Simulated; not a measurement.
# How long does r²SCAN take for CH3LiSi3?

CH3LiSi3 (SMILES [Li][Si]1=[Si]=C1[SiH3]) has 8 atoms, and is taken here as neutral and with spin multiplicity 1. A run at the r²SCAN-D4/def2-SVP level (92 basis functions) needed 3.3 s, on 1 thread of an Arm Neoverse V2.

Neighbour distances: Si–Si 2.31 Å, Si–C 1.83 to 1.87 Å, Li–Si 2.43 Å, Si–H 1.47 to 1.51 Å. Single points, run with an electronic-structure code. Hardware for each run: 1 thread of an Arm Neoverse V2.
- r²SCAN-D4 (def2-SVP, 92 functions; no search from other starts): 3.3 s; energy −915.43174 hartree
- HF (STO-3G, 40 functions): 0.30 s; energy −903.17241 hartree

No ratio is drawn from the two times, since the runs differ in settings.

The r²SCAN-D4/def2-SVP run was launched with `dft run input.yaml --threads 1 --pin off --max-ram 2610MiB --events-out events.jsonl --progress --plain --runs-dir runs`.

Times are wall-clock times, each measured once on a shared host, where other jobs can slow it. The program was a development build of December 2026, and later builds may differ in speed. Unless noted, its times include a search for a lower state from other starts. Results belong to these settings; their convergence is not shown here.
